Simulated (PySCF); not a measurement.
# C7H10Cl2N3O3P at 3 levels of theory: results, times and hardware

C7H10Cl2N3O3P (SMILES CCOP(=O)(OCC)c1nc(Cl)nc(Cl)n1) has 26 atoms, and is taken here as neutral and with spin multiplicity 1. An NMR calculation at the B3LYP/pcSseg-1 level (343 basis functions) needed 3.5 min in PySCF, on 1 thread of an Intel Xeon Platinum 8375C (Ice Lake). Every run below took under ten minutes.

Neighbour distances include: P–O 1.46 to 1.60 Å, C–Cl 1.68 to 1.69 Å, C–P 1.83 Å, C–O 1.43 Å. NMR calculations, run with PySCF 2.14.0 (with in-house routines). Settings: pcSseg-1 (343 functions); density fitting. Each one ran with 1 thread of an Intel Xeon Platinum 8375C (Ice Lake).
- PBE: 5.6 min; mean C shielding 80.3 ppm, mean H shielding 28.84 ppm, HOMO–LUMO gap 3.49 eV
- B3LYP: 3.5 min; mean C shielding 78.2 ppm, mean H shielding 29.03 ppm, HOMO–LUMO gap 5.50 eV
- PBE0: 4.6 min; mean C shielding 84.5 ppm, mean H shielding 28.92 ppm, HOMO–LUMO gap 5.94 eV

On like hardware and at like settings, B3LYP took about 0.62 times as long as PBE. A ratio under one can come from fewer iterations or a quieter host. No ratio to PBE is drawn for PBE0, because of possibly different loads on the hosts. A busy host probably lengthened the run of PBE0.

Times are wall-clock times, each measured once on a shared host, where other jobs can slow it. Results belong to these settings; their convergence is not shown here.
